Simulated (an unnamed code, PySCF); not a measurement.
# C4H6O: results and run times by method

C4H6O (SMILES C#COCC) has 11 atoms, and is taken here as neutral and with spin multiplicity 3, which need not be its ground state. A run at the PBE0-DH/def2-mTZVPP level (130 basis functions) finished in 37 s in the unnamed code, on 4 threads of an Arm Neoverse V2.

Neighbour distances: C–O 1.29 to 1.44 Å, C–C 1.20 to 1.50 Å, C–H 1.06 to 1.09 Å. Single point with forces, run with the unnamed code. Settings: def2-mTZVPP (130 functions); unrestricted. PBE0-DH (5 frozen orbitals) took 37 s on 4 threads of an Arm Neoverse V2. Result: energy −230.73411 hartree.

Another geometry was used too. Neighbour distances: C–O 1.29 to 1.45 Å, C–C 1.20 to 1.51 Å, C–H 1.06 to 1.09 Å. Single point, run with PySCF 2.14.0. Settings: def2-TZVP (191 functions); unrestricted HF. Result: energy −229.56275 hartree, dipole 1.59 D.

The PBE0-DH/def2-mTZVPP run was launched with `dft run in.yaml --threads 4 --pin off --events-out ev --progress --plain --max-ram 10444MiB`.

Times are wall-clock times, each measured once on a shared host, where other jobs can slow it. The unnamed code was a development build of December 2026, and later builds may differ in speed. Unless noted, its times include a search for a lower state from other starts. Results belong to these settings; their convergence is not shown here.
